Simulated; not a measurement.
In3Ga5N8: results and run times by method

The system is a periodic cell of composition In3Ga5N8. A run at the r²SCAN level (96 atoms, 1×1×1 shifted k mesh) took 8.3 s, on one NVIDIA H100 GPU and 4 threads of an AMD EPYC 7R13 (Zen 3).

Cell: 96 atoms, space group P1, edges of 9.955, 11.457 and 10.769 Å, angles of 90°, 12.79 Å³ per atom. Single point with forces, populations and analysis of states, computed with an electronic-structure code. Settings: plane waves to 500 eV with PAW; a 1×1×1 shifted k mesh; no spin polarisation; symmetry off. r²SCAN took 8.3 s on one NVIDIA H100 GPU and 4 threads of an AMD EPYC 7R13 (Zen 3). Result: gap 2.38 eV, largest force 0.065 eV/Å.

Starting cell: 96 atoms, space group P1, edges of 9.952, 11.492 and 10.773 Å, angles of 90°, 12.83 Å³ per atom. Relaxation of the atoms and part of the cell, run with an electronic-structure code. Further output: populations. Settings: plane waves to 420 eV with PAW; a 1×1×1 shifted k mesh; no spin polarisation; symmetry off. PBEsol took 12 s on one NVIDIA H100 GPU and 4 threads of an AMD EPYC 7R13 (Zen 3). Result: relaxed volume 12.79 Å³/atom, gap 2.01 eV.

The r²SCAN run was launched with:
    dft run in.yaml --threads 4 --pin off --max-ram 42750MiB --runs-dir r --events-out ev --progress --plain --backend cuda --devices 0, --max-vram 37GiB

Times are wall-clock times, each measured once on a host shared with other jobs, which makes it rough. Other jobs may have used the GPU too. The program was a development build of December 2026, and later builds may differ in speed. Gaps are read on the k mesh, which can miss the band edges. The results hold for the settings shown, and need not be converged.
